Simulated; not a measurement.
Timings for ZrSb4S3: PBE and r²SCAN

The system is a crystal of composition ZrSb4S3. A run at the r²SCAN level (8 atoms, 6×6×8 k mesh) finished in 2.2 min, on 1 thread of an Arm Neoverse V1. Every run below took under ten minutes.

Cell: 8 atoms, space group C2/m, edges of 8.584, 8.584 and 5.070 Å, angles of 100.1°, 100.1° and 139.3°, 26.33 Å³ per atom. Single points with forces and stress, run with an electronic-structure code. Settings: a 6×6×8 k mesh; no spin polarisation. Each run used 1 thread of an Arm Neoverse V1.

Method  Basis        Gap (eV)  Pressure (GPa)  Largest force (eV/Å)  Wall time  Notes
PBE     PAW, 420 eV  none      0.0             0.001                 5.4 min    also bands on a path, DOS, Bader charges, populations and fields on a grid
r²SCAN  PAW, 500 eV  none      −0.8            0.058                 2.2 min

No ratio is drawn from the two times, since the runs differ in settings.

The r²SCAN run was launched with:
    dft run input.yaml --threads 1 --pin off --max-ram 2560MiB --backend cpu --events-out ev --progress --plain --runs-dir out

Times are wall-clock times, each measured once on a shared host, where other jobs can slow it. The program was a development build of December 2026, and later builds may differ in speed. The results hold for the settings shown, and need not be converged.
